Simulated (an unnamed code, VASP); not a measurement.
# In9Al3Sb3As9 at 2 levels of theory: results, times and hardware

The system is an interface cell of composition In9Al3Sb3As9. A run at the HSE06 level (24 atoms, 4×3×1 k mesh) needed 22 s in the unnamed code, on one NVIDIA GB200 GPU and 8 threads of an Arm Neoverse V2.

Cell: 24 atoms, edges of 4.304, 6.087 and 25.949 Å, angles of 90°. Single point with forces, populations and analysis of states, computed with the unnamed code. Settings: plane waves to 420 eV with PAW; a 4×3×1 k mesh; no spin polarisation. HSE06 took 22 s on one NVIDIA GB200 GPU and 8 threads of an Arm Neoverse V2. Result: gap 0.59 eV, largest force 0.095 eV/Å.

The cell is the same as above. Single point with forces and stress, run with VASP 6.6.1. Settings: plane waves to 400 eV with PAW (Al, As, In_d, Sb); a 6×4×1 k mesh; no spin polarisation; PBEsol with 1 MPI rank on an AMD EPYC (Zen 5). Result: gap 0.10 eV, largest force 0.032 eV/Å.

The HSE06 run was launched with `dft run in.yaml --threads 8 --pin off --max-ram 118750MiB --runs-dir r --events-out ev --progress --plain --backend cuda --devices 0, --max-vram 170GiB`.

Times are wall-clock times, each measured once on a host shared with other jobs, which makes it rough. Other jobs may have used the GPU too. The unnamed code was a development build of December 2026, and later builds may differ in speed. Gaps lie between the cell's highest filled and lowest empty level on the k mesh. The results hold for the settings shown, and need not be converged.
